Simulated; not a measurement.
ZnAs2 at 4 levels of theory: results, times and hardware

The system is a periodic cell of composition ZnAs2. A run at the PBE0 level (24 atoms, 2×2×2 k mesh) took 4.0 min, on 6 threads of an Intel Xeon 6975P-C (Granite Rapids).

Starting cell: 24 atoms, space group P2_1/c, edges of 9.287, 7.691 and 8.010 Å, angles of 90°, 102.3° and 90°, 23.29 Å³ per atom. Relaxations of cell and atoms, computed with an electronic-structure code. Settings: no spin polarisation.

Method  Basis                         k mesh  Relaxed volume (Å³/atom)  Gap (eV)  Wall time  Hardware                                                 Notes
PBE     PAW, 420 eV                   4×6×6   24.17                     0.23      14 min     8 threads, Intel Xeon at 2.5 GHz (Skylake/Cascade Lake)
PBEsol  PAW, 420 eV                   4×6×6   22.94                     0.24      18 min     8 threads, AMD EPYC (Zen 3)                              also fields on a grid
r²SCAN  PAW (an earlier set), 500 eV  2×4×4   23.24                     0.52      2.6 min    6 threads, Intel Xeon 6975P-C (Granite Rapids)

No ratio to PBE is drawn for r²SCAN, since the runs differ in hardware and settings.

Another cell: 24 atoms, space group P2_1/c, edges of 9.272, 7.689 and 8.014 Å, angles of 90°, 102.5° and 90°, 23.24 Å³ per atom. Single point with forces, stress, DOS, Bader charges, populations and fields on a grid, run with an electronic-structure code. Settings: plane waves to 420 eV with PAW (an earlier set); a 2×2×2 k mesh; no spin polarisation. PBE0 took 4.0 min on 6 threads of an Intel Xeon 6975P-C (Granite Rapids). Result: gap 1.60 eV, pressure 0.8 GPa, largest force 0.259 eV/Å.

The PBE0 run was launched with:
    dft run input.yaml --threads 6 --pin off --max-ram 14336MiB --backend cpu --events-out ev --progress --plain --runs-dir out

Times are wall-clock times, each measured once on a shared host, where other jobs can slow it. The times of the program are those of a development build of December 2026. Gaps are read on the k mesh, which can miss the band edges. The results hold for the settings shown, and need not be converged.
